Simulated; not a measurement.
# How long does CCSD(T) take for Si4H10O?

Si4H10O (SMILES O[SiH2][SiH2][SiH2][SiH3]) has 15 atoms, and is taken here as neutral and with spin multiplicity 1. A run at the CCSD(T)/def2-SVP level (136 basis functions) finished in 13 s, on 2 threads of an Intel Xeon Platinum 8375C (Ice Lake). Every run below took under a minute.

Neighbour distances: Si–Si 2.34 to 2.36 Å, Si–O 1.68 Å, Si–H 1.49 to 1.50 Å, O–H 0.97 Å. Single points, run with an electronic-structure code. Each one ran with 2 threads of an Intel Xeon Platinum 8375C (Ice Lake).

| Method | Basis | Energy (hartree) | Correlation energy (hartree) | Wall time | Notes |
| --- | --- | --- | --- | --- | --- |
| MP2 | def2-TZVPP (339 functions) | −1237.27638 | −0.74943 | 12 s | 21 frozen orbitals |
| CCSD(T) | def2-SVP (136 functions) | −1236.71486 | −0.69747 | 13 s | 21 frozen orbitals |

No cost ratio is given, since the runs differ in settings.

Another geometry was used too. Neighbour distances: Si–Si 2.30 to 2.33 Å, Si–O 1.63 Å, Si–H 1.47 to 1.48 Å, O–H 0.95 Å. Single point, computed with an electronic-structure code. Settings: def2-SVP (136 functions); no search from other starts. r²SCAN-D4 took 3.3 s on 2 threads of an Intel Xeon Platinum 8375C (Ice Lake). Result: energy −1238.65275 hartree, HOMO–LUMO gap 5.72 eV.

The CCSD(T)/def2-SVP run was launched with `dft run input.yaml --threads 2 --pin off --max-ram 5220MiB --events-out events.jsonl --progress --plain --runs-dir runs`.

Each time is the wall time of a single run on a host shared with other jobs, which makes it rough. The times of the program are those of a development build of December 2026. Unless noted, its times include a search for a lower state from other starts. The results hold for the settings shown, and need not be converged.
